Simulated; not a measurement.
# What PBE and r²SCAN cost for CaAu5

The system is a crystal of composition CaAu5. A run at the r²SCAN level (6 atoms, 6×6×8 k mesh) needed 22 s, on 1 thread of an Intel Xeon 6975P-C (Granite Rapids). Every run below took under five minutes.

Cell: 6 atoms, space group P6/mmm, edges of 5.575, 5.575 and 4.721 Å, angles of 90°, 90° and 120°, 21.18 Å³ per atom. Single points with forces and stress, computed with an electronic-structure code. Settings: a 6×6×8 k mesh; no spin polarisation. Hardware for each run: 1 thread of an Intel Xeon 6975P-C (Granite Rapids).

| Method | Basis | Gap (eV) | Pressure (GPa) | Wall time | Notes |
| --- | --- | --- | --- | --- | --- |
| PBE | PAW, 420 eV | none | 0.0 | 78 s | also bands on a path, DOS, Bader charges and populations |
| r²SCAN | PAW, 500 eV | none | −2.8 | 22 s |  |

No cost ratio is given, since the runs differ in settings.

The r²SCAN run was launched with `dft run input.yaml --threads 1 --pin off --max-ram 2560MiB --backend cpu --events-out ev --progress --plain --runs-dir out`.

Times are wall-clock times, each measured once on a host shared with other jobs, which makes it rough. The times of the program are those of a development build of December 2026. The results hold for the settings shown, and need not be converged.
